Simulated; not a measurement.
# The cost of calculations on C2N

C2N has 3 atoms, and is taken here as neutral and with spin multiplicity 6, which need not be its ground state. A run at the CCSD(T)/def2-QZVPP level (171 basis functions) finished in 50 s, on 4 threads of an Arm Neoverse V1.

Neighbour distances: C–N 1.19 Å, C–C 1.31 Å. Single points, run with an electronic-structure code.

| Method | Basis | Energy (hartree) | Correlation energy (hartree) | Wall time | Hardware | Notes |
| --- | --- | --- | --- | --- | --- | --- |
| BLYP | def2-QZVPP (171 functions) | −130.42581 | – | 19 s | 1 thread, Arm Neoverse V1 | unrestricted |
| PBE | def2-QZVPP (171 functions) | −130.30011 | – | 18 s | 1 thread, Arm Neoverse V1 | unrestricted |
| B97M-V | def2-QZVPP (171 functions) | −130.45504 | – | 53 s | 1 thread, Arm Neoverse V1 | unrestricted |
| r²SCAN | def2-QZVPP (171 functions) | −130.40605 | – | 35 s | 1 thread, Arm Neoverse V1 | unrestricted |
| HF | def2-QZVPP (171 functions) | −129.81775 | – | 11 s | 1 thread, Arm Neoverse V1 | unrestricted |
| B3LYP | def2-QZVPP (171 functions) | −130.45923 | – | 5.5 s | 1 thread, Arm Neoverse V1 | unrestricted |
| PBE0 | def2-QZVPP (171 functions) | −130.31196 | – | 13 s | 1 thread, Arm Neoverse V1 | unrestricted |
| ωB97M-V | def2-QZVPP (171 functions) | −130.41228 | – | 39 s | 1 thread, Arm Neoverse V1 | unrestricted |
| B2PLYP | def2-QZVPP (171 functions) | −130.35535 | – | 17 s | 1 thread, Arm Neoverse V1 | 3 frozen orbitals; unrestricted |
| MP2 | cc-pVDZ (42 functions) | −130.02067 | −0.24731 | 1.5 s | 1 thread, Arm Neoverse V1 | no frozen orbitals; unrestricted; also forces |
| RPA@PBE | cc-pVDZ (42 functions) | −130.20067 | −0.45372 | 7.0 s | 1 thread, Arm Neoverse V1 | 3 frozen orbitals; unrestricted |
| SC-NEVPT2(9,7) | cc-pVDZ (42 functions) | −130.00711 | – | 3.8 s | 1 thread, Arm Neoverse V1 | frozen core; restricted open-shell; also forces |
| CCSD(T) | def2-TZVPP (93 functions) | −130.17948 | −0.36730 | 21 s | 1 × NVIDIA H100 + 2 threads, AMD EPYC 7R13 (Zen 3) | 3 frozen orbitals; unrestricted |
| CCSD(T) | def2-QZVPP (171 functions) | −130.20877 | −0.39102 | 50 s | 4 threads, Arm Neoverse V1 | 3 frozen orbitals; unrestricted |

No ratio to PBE/def2-QZVPP is drawn for the higher levels, because of different hardware or settings or searches for a lower state.

The CCSD(T)/def2-QZVPP run was launched with `dft run in.yaml --threads 4 --pin off --events-out ev --progress --plain --max-ram 9574MiB`.

Each time is the wall time of a single run on a host shared with other jobs, which makes it rough. Other jobs may have used the GPU too. The program was a development build of December 2026, and later builds may differ in speed. Unless noted, its times include a search for a lower state from other starts. Results belong to these settings; their convergence is not shown here.
